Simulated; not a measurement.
# B18O26 at 3 levels of theory: results, times and hardware

The system is a supercell of composition B18O26 with a charge of −1 per cell. A run at the HSE06 level (44 atoms, 1×1×1 shifted k mesh) took 26 s, on 8 threads of an AMD EPYC 9R45 (Zen 5), building on an earlier run. Every run below took under a minute.

Cell: 44 atoms, edges of 7.531, 7.531 and 8.366 Å, angles of 90°, 90° and 120°, 9.34 Å³ per atom. Single points with forces, computed with an electronic-structure code. Settings: a 1×1×1 shifted k mesh; spin-polarised; total moment held. Hardware for each run: 8 threads of an AMD EPYC 9R45 (Zen 5).

| Method | Basis | Gap (eV) | Largest force (eV/Å) | Net moment (μB) | Wall time | Notes |
| --- | --- | --- | --- | --- | --- | --- |
| PBEsol | PAW (an earlier set), 550 eV | 0.85 | 0.011 | 1.00 | 2.9 s |  |
| r²SCAN | PAW (an earlier set), 500 eV | 1.51 | 0.442 | 1.00 | 5.0 s |  |
| HSE06 | PAW (an earlier set), 420 eV | 2.11 | 0.494 | 1.00 | 26 s | started from an earlier run; also populations, field gradients and analysis of states |

No ratio to PBEsol is drawn for r²SCAN or HSE06, since the runs differ in settings.

The HSE06 run was launched with `dft run input.yaml --threads 8 --pin off --max-ram 19783MiB --backend cpu --events-out ev --progress --plain --runs-dir out`.

Times are wall-clock times, each measured once on a host shared with other jobs, which makes it rough. The times of the program are those of a development build of December 2026. With spin, its times can include a search for a lower state. Gaps lie between the cell's highest filled and lowest empty level on the k mesh. The 1×1×1 mesh is coarse, and a denser one would cost more. The results hold for the settings shown, and need not be converged.
